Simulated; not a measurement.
# Timings for C2H6FISi: HF and r²SCAN

C2H6FISi (SMILES C=C[SiH2]F.I) has 11 atoms, and is taken here as neutral and with spin multiplicity 1. A run at the r²SCAN-D4/def2-SVP level (116 basis functions) needed 2.1 s, on 2 threads of an Arm Neoverse V1. Every run below took under ten seconds.

Neighbour distances include: Si–F 1.63 Å, Si–C 1.88 Å, C–C 1.33 Å, I–H 1.57 Å. No bond of normal length joins C2H5FSi and HI, which come within 2.26 Å. Single points, computed with an electronic-structure code. Hardware for each run: 2 threads of an Arm Neoverse V1.

| Method | Basis | Energy (hartree) | Wall time | Notes |
| --- | --- | --- | --- | --- |
| r²SCAN-D4 | def2-SVP (116 functions) | −766.64398 | 2.1 s | no search from other starts; core potential |
| HF | STO-3G (57 functions) | −7312.59019 | 0.48 s |  |

No ratio is drawn from the two times, since the runs differ in settings.

The r²SCAN-D4/def2-SVP run was launched with `dft run input.yaml --threads 2 --pin off --max-ram 4350MiB --events-out events.jsonl --progress --plain --runs-dir runs`.

Times are wall-clock times, each measured once on a host shared with other jobs, which makes it rough. The program was a development build of December 2026, and later builds may differ in speed. Unless noted, its times include a search for a lower state from other starts. The results hold for the settings shown, and need not be converged.
